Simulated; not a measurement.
# What LDA and r²SCAN cost for TaW14

The system is a supercell of composition TaW14. A run at the r²SCAN level (15 atoms, 3×3×3 k mesh) took 7.1 s, on 8 threads of an Intel Xeon 6975P-C (Granite Rapids). Every run below took under ten seconds.

Cell: 15 atoms, edges of 6.368 Å, angles of 90°, 17.22 Å³ per atom. Single points with forces, computed with an electronic-structure code. Settings: a 3×3×3 k mesh; no spin polarisation. Each run used 8 threads of an Intel Xeon 6975P-C (Granite Rapids).
- LDA (plane waves to 420 eV with PAW (an earlier set)): 3.2 s; no gap, largest force 0.165 eV/Å
- PBEsol (plane waves to 420 eV with PAW (an earlier set)): 3.2 s; no gap, largest force 0.095 eV/Å
- r²SCAN (plane waves to 500 eV with PAW (an earlier set)): 7.1 s; no gap, largest force 0.103 eV/Å

No ratio to LDA is drawn for r²SCAN, since the runs differ in settings.

The r²SCAN run was launched with `dft run input.yaml --threads 8 --pin off --max-ram 18841MiB --backend cpu --events-out ev --progress --plain --runs-dir out`.

Each time is the wall time of a single run on a host shared with other jobs, which makes it rough. The program was a development build of December 2026, and later builds may differ in speed. The results hold for the settings shown, and need not be converged.
